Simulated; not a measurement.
# How long does r²SCAN take for MgCd2Se3?

The system is a crystal of composition MgCd2Se3. A run at the r²SCAN level (6 atoms, 10×10×10 k mesh) finished in 61 s, on 2 threads of an Arm Neoverse V1. Every run below took under five minutes.

Cell: 6 atoms, space group I4/mmm, edges of 8.905 Å, angles of 154.2°, 154.2° and 36.8°, 22.26 Å³ per atom. Single points with forces, stress and bands on a path, computed with an electronic-structure code. Settings: a 10×10×10 k mesh; no spin polarisation. Each run used 2 threads of an Arm Neoverse V1.

| Method | Basis | Gap (eV) | Pressure (GPa) | Largest force (eV/Å) | Wall time |
| --- | --- | --- | --- | --- | --- |
| PBE | PAW, 420 eV | none | 1.6 | 0.033 | 28 s |
| r²SCAN | PAW, 500 eV | 0.44 | 0.0 | 0.002 | 61 s |

No ratio is drawn from the two times, since the runs differ in settings.

The r²SCAN run was launched with `dft run input.yaml --threads 2 --pin off --max-ram 3686MiB --backend cpu --events-out ev --progress --plain --runs-dir out`.

Each time is the wall time of a single run on a shared host, where other jobs can slow it. The times of the program are those of a development build of December 2026. Gaps are read on the k mesh, which can miss the band edges. The results hold for the settings shown, and need not be converged.
